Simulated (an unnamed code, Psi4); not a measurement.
# How long does CCSD(T) take for InH2S2F?

InH2S2F (SMILES [F][In]([SH])[SH]) has 6 atoms, and is taken here as neutral and with spin multiplicity 1. A run at the CCSD(T)/def2-TZVPP level (193 basis functions) needed 53 s in the unnamed code, on 4 threads of an Arm Neoverse V2.

Neighbour distances: In–S 2.36 Å, In–F 1.95 Å, S–H 1.34 to 1.35 Å. Single points, computed with the unnamed code. Settings: core potential. Hardware for each run: 4 threads of an Arm Neoverse V2.

| Method | Basis | Energy (hartree) | Correlation energy (hartree) | HOMO–LUMO gap (eV) | Dipole (D) | Wall time | Notes |
| --- | --- | --- | --- | --- | --- | --- | --- |
| LDA | def2-TZVPP (193 functions) | −1084.03972 | – | 3.58 | – | 0.80 s |  |
| revPBE-D4 | def2-TZVPP (193 functions) | −1087.62391 | – | 3.79 | – | 1.2 s |  |
| B97M-V | def2-TZVPP (193 functions) | −1087.50451 | – | 4.25 | – | 6.0 s |  |
| r²SCAN-D4 | def2-TZVPP (193 functions) | −1087.72016 | – | 4.24 | 2.17 | 3.3 s | also forces |
| BHLYP-D4 | def2-TZVPP (193 functions) | −1087.62706 | – | 7.75 | – | 2.2 s |  |
| HSE06-D4 | def2-TZVPP (193 functions) | −1087.35185 | – | 5.05 | – | 2.1 s |  |
| PBE0-D4 | def2-TZVPP (193 functions) | −1087.37196 | – | 5.82 | – | 1.9 s |  |
| B2PLYP | def2-TZVPP (193 functions) | −1087.22137 | – | – | – | 3.4 s | 15 frozen orbitals |
| MP2 | def2-QZVPP (339 functions) | −1086.21298 | −1.13018 | – | – | 7.5 s | 15 frozen orbitals |
| RPA@PBE | def2-TZVPP (193 functions) | −1086.35280 | −1.36625 | – | – | 3.2 s | 15 frozen orbitals |
| CCSD(T) | def2-TZVPP (193 functions) | −1085.99870 | −0.94482 | – | – | 53 s | 15 frozen orbitals |

With matching settings and hardware, B2PLYP/def2-TZVPP took about 2.8 times as long as revPBE-D4/def2-TZVPP, RPA@PBE/def2-TZVPP about 2.7 times and CCSD(T)/def2-TZVPP about 44 times. No ratio to revPBE-D4/def2-TZVPP is drawn for r²SCAN-D4/def2-TZVPP or MP2/def2-QZVPP, since the runs differ in settings.

Neighbour distances: In–S 2.36 Å, In–F 1.95 Å, S–H 1.34 to 1.35 Å. Single points, computed with Psi4 1.11. Settings: density fitting; core potential. Each run used 2 threads of an Intel Xeon 6975P-C (Granite Rapids).

| Method | Basis | Energy (hartree) | Correlation energy (hartree) | HOMO–LUMO gap (eV) | Dipole (D) | Notes |
| --- | --- | --- | --- | --- | --- | --- |
| PBE-D4 | def2-TZVPP (193 functions) | −1087.31191 | – | 3.73 | 2.13 |  |
| r²SCAN-D4 | def2-TZVPP (193 functions) | −1087.72045 | – | 4.23 | 2.17 |  |
| ωB97M-V | def2-TZVPP (193 functions) | −1087.61966 | – | 9.90 | 2.18 |  |
| MP2 | def2-QZVPP (339 functions) | −1086.21251 | −1.12985 | – | – | 15 frozen orbitals; density fitting for correlation |
| CCSD(T) | def2-TZVPP (193 functions) | −1085.99935 | −0.94559 | – | – | 15 frozen orbitals; density fitting for correlation |

No ratio to PBE-D4/def2-TZVPP is drawn for the higher levels, since the runs differ in settings.

The CCSD(T)/def2-TZVPP (unnamed code) run was launched with `dft run in.yaml --threads 4 --pin off --events-out ev --progress --plain --max-ram 10444MiB`.

Times are wall-clock times, each measured once on a shared host, where other jobs can slow it. The unnamed code was a development build of December 2026, and later builds may differ in speed. Unless noted, its times include a search for a lower state from other starts. The results hold for the settings shown, and need not be converged.
